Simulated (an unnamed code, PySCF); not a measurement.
# How long does CCSD(T) take for C8H6S?

C8H6S (SMILES C#Cc1ccc(S)cc1) has 15 atoms, and is taken here as neutral and with spin multiplicity 1. A run at the CCSD(T)/def2-SVP level (160 basis functions) needed 4.3 min in the unnamed code, on 2 threads of an AMD EPYC (Zen 3).

Neighbour distances: C–S 1.77 Å, C–C 1.23 to 1.43 Å, S–H 1.36 Å, C–H 1.08 to 1.10 Å. Single points, run with the unnamed code. Each one ran with 2 threads of an AMD EPYC (Zen 3).
- MP2 (def2-TZVPP, 374 functions; 13 frozen orbitals): 93 s; energy −705.43618 hartree, correlation energy −1.41845 hartree
- CCSD(T) (def2-SVP, 160 functions; 13 frozen orbitals): 4.3 min; energy −704.81431 hartree, correlation energy −1.26757 hartree

No cost ratio is given, since the runs differ in settings.

Another geometry was used too. Neighbour distances: C–S 1.77 Å, C–C 1.20 to 1.41 Å, S–H 1.33 Å, C–H 1.05 to 1.08 Å. TDDFT calculation with polarisability and fields on a grid, run with PySCF 2.14.0 (with in-house routines). Settings: def2-SVPD (235 functions); density fitting; PBE0 (1 singlet). Result: lowest singlet excitation 4.64 eV, HOMO–LUMO gap 5.23 eV.

Neighbour distances: C–S 1.77 Å, C–C 1.20 to 1.41 Å, S–H 1.33 Å, C–H 1.05 to 1.08 Å. Single point, run with the unnamed code. Settings: def2-SVP (160 functions); no search from other starts. r²SCAN-D4 took 14 s on 2 threads of an AMD EPYC (Zen 3). Result: energy −706.02792 hartree, HOMO–LUMO gap 3.83 eV.

The CCSD(T)/def2-SVP run was launched with `dft run input.yaml --threads 2 --pin off --max-ram 5220MiB --events-out events.jsonl --progress --plain --runs-dir runs`.

Each time is the wall time of a single run on a host shared with other jobs, which makes it rough. The unnamed code was a development build of December 2026, and later builds may differ in speed. Unless noted, its times include a search for a lower state from other starts. The results hold for the settings shown, and need not be converged.
